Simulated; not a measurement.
The cost of calculations on BGeH5O2

BGeH5O2 (SMILES [BH3-][Ge+]([OH])[OH]) has 9 atoms, and is taken here as neutral and with spin multiplicity 1. A run at the r²SCAN-D4/def2-SVP level (99 basis functions) finished in 2.0 s, on 2 threads of an Intel Xeon Platinum 8488C (Sapphire Rapids).

Neighbour distances: Ge–O 1.79 Å, B–Ge 2.34 Å, O–H 0.96 Å, B–H 1.17 Å. Single points, run with an electronic-structure code. Hardware for each run: 2 threads of an Intel Xeon Platinum 8488C (Sapphire Rapids).

Method     Basis                    Energy (hartree)  HOMO–LUMO gap (eV)  Wall time  Notes
r²SCAN-D4  def2-SVP (99 functions)  −2254.81713       5.45                2.0 s      no search from other starts
HF         STO-3G (38 functions)    −2226.68206       –                   0.35 s

No ratio is drawn from the two times, since the runs differ in settings.

The r²SCAN-D4/def2-SVP run was launched with:
    dft run input.yaml --threads 2 --pin off --max-ram 4350MiB --events-out events.jsonl --progress --plain --runs-dir runs

Times are wall-clock times, each measured once on a shared host, where other jobs can slow it. The times of the program are those of a development build of December 2026. Unless noted, its times include a search for a lower state from other starts. The results hold for the settings shown, and need not be converged.
